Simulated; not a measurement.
# The cost of calculations on C4H2N2OSe

C4H2N2OSe (SMILES N#Cc1ncc([SeH])o1) has 10 atoms, and is taken here as neutral and with spin multiplicity 1. A run at the CCSD(T)/def2-SVP level (140 basis functions) needed 33 s, on 4 threads of an Arm Neoverse V1. Every run below took under a minute.

Neighbour distances include: C–Se 1.88 Å, C–O 1.35 to 1.36 Å, C–N 1.16 to 1.37 Å, C–C 1.37 to 1.42 Å. Single points, run with an electronic-structure code. Each one ran with 4 threads of an Arm Neoverse V1.

| Method | Basis | Energy (hartree) | Correlation energy (hartree) | Wall time | Notes |
| --- | --- | --- | --- | --- | --- |
| MP2 | def2-TZVPP (293 functions) | −2737.81028 | −1.49662 | 8.4 s | 16 frozen orbitals |
| CCSD(T) | def2-SVP (140 functions) | −2736.92889 | −1.30316 | 33 s | 16 frozen orbitals |

No ratio is drawn from the two times, since the runs differ in settings.

Another geometry was used too. Neighbour distances include: C–Se 1.89 Å, C–O 1.34 to 1.35 Å, C–N 1.14 to 1.35 Å, C–C 1.37 to 1.41 Å. Single point, computed with an electronic-structure code. Settings: def2-SVP (140 functions); no search from other starts. r²SCAN-D4 took 1.9 s on 4 threads of an Arm Neoverse V1. Result: energy −2739.12204 hartree.

The CCSD(T)/def2-SVP run was launched with `dft run input.yaml --threads 4 --pin off --max-ram 7830MiB --events-out events.jsonl --progress --plain --runs-dir runs`.

Times are wall-clock times, each measured once on a shared host, where other jobs can slow it. The program was a development build of December 2026, and later builds may differ in speed. Unless noted, its times include a search for a lower state from other starts. Results belong to these settings; their convergence is not shown here.
